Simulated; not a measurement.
# What r²SCAN and CCSD(T) cost for CH3Cl2OSc

CH3Cl2OSc has 8 atoms, and is taken here as neutral and with spin multiplicity 3, which need not be its ground state. A run at the CCSD(T)/def2-SVP level (110 basis functions) needed 65 s, on 2 threads of an Arm Neoverse V1. Every run below took under five minutes.

Neighbour distances: Sc–Cl 2.29 Å, Sc–O 1.89 Å, Sc–C 2.59 Å, C–H 1.09 Å. Single points, run with an electronic-structure code. Settings: unrestricted. Each one ran with 2 threads of an Arm Neoverse V1.

| Method | Basis | Energy (hartree) | Correlation energy (hartree) | Wall time | Notes |
| --- | --- | --- | --- | --- | --- |
| MP2 | def2-TZVPP (252 functions) | −1794.48031 | −1.01311 | 71 s | 17 frozen orbitals |
| CCSD(T) | def2-SVP (110 functions) | −1793.73859 | −0.83078 | 65 s | 17 frozen orbitals |

No ratio is drawn from the two times, since the runs differ in settings.

Another geometry was used too. Neighbour distances: Sc–Cl 2.31 to 2.37 Å, Sc–O 1.73 Å, Sc–C 2.41 Å, C–H 1.09 Å. Single point, run with an electronic-structure code. Settings: def2-SVP (110 functions); unrestricted; no search from other starts. r²SCAN-D4 took 6.6 s on 2 threads of an Arm Neoverse V1. Result: energy −1795.68217 hartree.

The CCSD(T)/def2-SVP run was launched with `dft run input.yaml --threads 2 --pin off --max-ram 5220MiB --events-out events.jsonl --progress --plain --runs-dir runs`.

Times are wall-clock times, each measured once on a host shared with other jobs, which makes it rough. The program was a development build of December 2026, and later builds may differ in speed. Unless noted, its times include a search for a lower state from other starts. The results hold for the settings shown, and need not be converged.
